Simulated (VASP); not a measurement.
# The cost of calculations on Ga7Si2As7

The system is an interface cell of composition Ga7Si2As7. A run at the HSE06 level (16 atoms, 4×3×1 k mesh) took 29 min in VASP, on one NVIDIA H100 GPU and 4 MPI ranks on an AMD EPYC 7R13 (Zen 3).

Cell: 16 atoms, edges of 3.842, 5.433 and 16.295 Å, angles of 90°. Single points with forces and stress, run with VASP 6.6.1. Settings: plane waves to 400 eV with PAW (As, Ga_d, Si); no spin polarisation.
- PBEsol (6×4×2 mesh): 7.7 min with 1 MPI rank on an AMD EPYC (Zen 5); gap 0.25 eV, largest force 0.023 eV/Å
- HSE06 (4×3×1 mesh; PRECFOCK = Fast): 29 min on one NVIDIA H100 GPU and 4 MPI ranks on an AMD EPYC 7R13 (Zen 3); gap 1.04 eV, largest force 0.121 eV/Å

No ratio is drawn from the two times, since the runs differ in hardware and settings. The time of HSE06 includes a first step with PBE, which took 75 s. A busy host probably lengthened the run of HSE06.

Each step of the HSE06 run was launched with `mpirun -np 4 vasp_std > vasp.out`.

Each time is the wall time of a single run on a shared host, where other jobs can slow it. Other jobs may have used the GPU too. Gaps lie between the cell's highest filled and lowest empty level on the k mesh. Results belong to these settings; their convergence is not shown here.
